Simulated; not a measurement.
Timings for CH2BLiZn: HF and r²SCAN

CH2BLiZn has 6 atoms, and is taken here as neutral and with spin multiplicity 1. A run at the r²SCAN-D4/def2-SVP level (78 basis functions) took 1.4 s, on 2 threads of an Arm Neoverse V1. Every run below took under ten seconds.

Neighbour distances include: Zn–C 1.91 Å, Li–Zn 2.88 Å, B–C 1.36 Å, Li–C 1.89 Å. Single points, computed with an electronic-structure code. Each one ran with 2 threads of an Arm Neoverse V1.

Method     Basis                    Energy (hartree)  Wall time  Notes
r²SCAN-D4  def2-SVP (78 functions)  −1850.63935       1.4 s      no search from other starts
HF         STO-3G (35 functions)    −1827.40128       0.64 s

No ratio is drawn from the two times, since the runs differ in settings.

The r²SCAN-D4/def2-SVP run was launched with:
    dft run input.yaml --threads 2 --pin off --max-ram 4350MiB --events-out events.jsonl --progress --plain --runs-dir runs

Times are wall-clock times, each measured once on a host shared with other jobs, which makes it rough. The program was a development build of December 2026, and later builds may differ in speed. Unless noted, its times include a search for a lower state from other starts. The results hold for the settings shown, and need not be converged.
